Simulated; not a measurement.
# How long does r²SCAN take for NdSe?

The system is a crystal of composition NdSe. A run at the r²SCAN+U level (2 atoms, 6×6×6 k mesh) finished in 11 s, on 2 threads of an Intel Xeon Platinum 8488C (Sapphire Rapids). Every run below took under a minute.

Cell: 2 atoms, space group Fm-3m, edges of 4.157 Å, angles of 60°, 25.40 Å³ per atom. Single points with forces, stress and populations, run with an electronic-structure code. Settings: a 6×6×6 k mesh.

| Method | Basis | Gap (eV) | Pressure (GPa) | Net moment (μB) | Wall time | Hardware | Notes |
| --- | --- | --- | --- | --- | --- | --- | --- |
| PBE+U | PAW, 420 eV | none | −1.0 | – | 3.0 s | 2 threads, AMD EPYC 7R13 (Zen 3) | U = 6 eV on Nd; no spin polarisation |
| r²SCAN+U | PAW, 500 eV | none | 3.9 | 3.21 | 11 s | 2 threads, Intel Xeon Platinum 8488C (Sapphire Rapids) | U = 3 eV on Nd; spin-polarised |

No cost ratio is given, since the runs differ in hardware and settings.

The r²SCAN+U run was launched with `dft run input.yaml --threads 2 --pin off --max-ram 3072MiB --backend cpu --events-out ev --progress --plain --runs-dir out`.

Times are wall-clock times, each measured once on a shared host, where other jobs can slow it. The program was a development build of December 2026, and later builds may differ in speed. Some runs may not have reached the lowest state. The results hold for the settings shown, and need not be converged.
